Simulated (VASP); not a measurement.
# The cost of calculations on TbCuTe2

The system is a crystal of composition TbCuTe2. A run at the r²SCAN+U level (4 atoms, 5×5×3 k mesh) finished in 36 min in VASP, with 1 MPI rank on an AMD EPYC (Zen 5).

Cell: 4 atoms, space group P-3m1, edges of 4.248, 4.248 and 6.722 Å, angles of 90°, 90° and 120°, 26.27 Å³ per atom. Single points with forces, stress and populations, run with VASP 6.6.1. Settings: spin-polarised.
- PBE+U (plane waves to 600 eV with PAW (Cu, Tb, Te); 4×4×2 mesh; U = 6 eV on Tb): 12 min with 1 MPI rank on an AMD EPYC 9R14 (Zen 4); no gap, pressure 0.8 GPa, largest force 0.050 eV/Å, net moment 6.00 μB
- r²SCAN+U (plane waves to 800 eV with PAW (Cu, Tb, Te); 5×5×3 mesh; U = 4 eV on Tb): 36 min with 1 MPI rank on an AMD EPYC (Zen 5); gap 0.44 eV, pressure 0.2 GPa, largest force 0.064 eV/Å, net moment 6.00 μB

No ratio is drawn from the two times, since the runs differ in hardware and settings. The time of r²SCAN+U includes a first step with PBE, which took 29 min.

Each step of the r²SCAN+U run was launched with `mpirun -np 1 vasp_std > vasp.out`.

Each time is the wall time of a single run on a host shared with other jobs, which makes it rough. Gaps are read on the k mesh, which can miss the band edges. The 4×4×2 mesh is coarse, and a denser one would cost more. Some runs may not have reached the lowest state. The results hold for the settings shown, and need not be converged.
